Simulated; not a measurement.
# Timings for C2H6MoOS: HF and r²SCAN

C2H6MoOS has 11 atoms, and is taken here as neutral and with spin multiplicity 1. A run at the r²SCAN-D4/def2-SVP level (121 basis functions) needed 6.3 s, on 2 threads of an Arm Neoverse V1. Every run below took under ten seconds.

Neighbour distances include: Mo–S 2.16 Å, Mo–C 1.86 to 2.15 Å, Mo–H 1.64 Å, O–H 0.96 Å. No bond of normal length joins C2H4MoS and H2O, which come within 2.73 Å. Single points, computed with an electronic-structure code. Hardware for each run: 2 threads of an Arm Neoverse V1.

| Method | Basis | Energy (hartree) | HOMO–LUMO gap (eV) | Wall time | Notes |
| --- | --- | --- | --- | --- | --- |
| r²SCAN-D4 | def2-SVP (121 functions) | −620.96513 | 0.52 | 6.3 s | no search from other starts; core potential |
| HF | STO-3G (57 functions) | −4481.01239 | – | 4.2 s |  |

No ratio is drawn from the two times, since the runs differ in settings.

The r²SCAN-D4/def2-SVP run was launched with `dft run input.yaml --threads 2 --pin off --max-ram 5220MiB --events-out events.jsonl --progress --plain --runs-dir runs`.

Each time is the wall time of a single run on a shared host, where other jobs can slow it. The times of the program are those of a development build of December 2026. Unless noted, its times include a search for a lower state from other starts. The results hold for the settings shown, and need not be converged.
